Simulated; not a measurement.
# The cost of calculations on C40H22

C40H22 has 62 atoms, and is taken here with a charge of +1 and with spin multiplicity 2. A run at the PBE0-D4/def2-SVP level (670 basis functions) needed 15 s, on one NVIDIA H100 GPU and 2 threads of an AMD EPYC 7R13 (Zen 3). Every run below took under a minute.

Neighbour distances: C–C 1.22 to 1.42 Å, C–H 1.07 to 1.09 Å. Single points, computed with an electronic-structure code. Settings: def2-SVP (670 functions); unrestricted; no search from other starts; density fitting. Each one ran with one NVIDIA H100 GPU and 2 threads of an AMD EPYC 7R13 (Zen 3).
- PBE-D4 (started from an earlier run): 13 s; energy −1534.06453 hartree
- PBE0-D4: 15 s; energy −1534.15156 hartree

No ratio is drawn from the two times, since the runs differ in settings.

The PBE0-D4 run was launched with `dft run in.yaml --threads 2 --pin off --events-out ev --progress --plain --max-ram 32768MiB --backend cuda --devices 0, --max-vram 18GiB`.

Each time is the wall time of a single run on a host shared with other jobs, which makes it rough. Other jobs may have used the GPU too. The times of the program are those of a development build of December 2026. Results belong to these settings; their convergence is not shown here.
